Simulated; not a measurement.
# CAlPS at 2 levels of theory: results, times and hardware

CAlPS (SMILES [P]1=[C]2[S][Al]12) has 4 atoms, and is taken here as neutral and with spin multiplicity 3, which need not be its ground state. A run at the PBE0/def2-TZVPD level (169 basis functions) needed 88 s, on 1 thread of an Intel Xeon at 2.5 GHz (Skylake/Cascade Lake). Every run below took under five minutes.

Neighbour distances include: Al–S 2.48 Å, Al–P 2.65 Å, C–S 1.64 Å, C–P 1.60 Å. Single point, computed with an electronic-structure code. Settings: def2-TZVPD (169 functions); unrestricted. PBE0 took 88 s on 1 thread of an Intel Xeon at 2.5 GHz (Skylake/Cascade Lake). Result: energy −1019.58669 hartree.

Another geometry was used too. Neighbour distances include: Al–S 2.39 Å, Al–P 2.50 Å, C–S 1.64 Å, C–P 1.62 Å. Single point, computed with an electronic-structure code. Settings: def2-SVP (68 functions); unrestricted; no search from other starts. r²SCAN-D4 took 8.1 s on 1 thread of an Intel Xeon at 2.5 GHz (Skylake/Cascade Lake). Result: energy −1019.54478 hartree.

The PBE0/def2-TZVPD run was launched with `dft run input.yaml --threads 1 --pin off --max-ram 2610MiB --events-out events.jsonl --progress --plain --runs-dir runs`.

Times are wall-clock times, each measured once on a host shared with other jobs, which makes it rough. The times of the program are those of a development build of December 2026. Unless noted, its times include a search for a lower state from other starts. The results hold for the settings shown, and need not be converged.
